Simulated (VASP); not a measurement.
# Timings for SrNiO2: PBEsol and r²SCAN

The system is a periodic cell of composition SrNiO2. A run at the r²SCAN+U level (8 atoms, 5×2×5 shifted k mesh) finished in 47 min in VASP, with 1 MPI rank on an Intel Xeon.

Cell: 8 atoms, space group P1, edges of 3.619, 8.592 and 3.949 Å, angles of 89.2°, 87.7° and 78°, 15.00 Å³ per atom. Single points with forces, stress and populations, computed with VASP 6.6.1. Settings: a 5×2×5 shifted k mesh; spin-polarised.

| Method | Basis | Gap (eV) | Pressure (GPa) | Largest force (eV/Å) | Net moment (μB) | Wall time | Hardware | Notes |
| --- | --- | --- | --- | --- | --- | --- | --- | --- |
| PBEsol-D3(BJ)+U | PAW (Ni, O, Sr_sv), 600 eV | none | −12.6 | 1.979 | 1.55 | 15 min | 1 MPI rank, AMD EPYC (Zen 5) | U = 4.08 eV on Ni, 5.45 eV on O |
| r²SCAN+U | PAW (Ni, O, Sr_sv), 660 eV | none | −8.1 | 2.215 | 1.20 | 47 min | 1 MPI rank, Intel Xeon | U = 4.08 eV on Ni, 5.45 eV on O |

No cost ratio is given, since the runs differ in hardware and settings. The forces show that the atoms are well away from equilibrium. The time of r²SCAN+U includes a first step with PBE, which took 19 min.

Each step of the r²SCAN+U run was launched with `mpirun -np 1 vasp_std > vasp.out`.

Times are wall-clock times, each measured once on a shared host, where other jobs can slow it. Results belong to these settings; their convergence is not shown here.
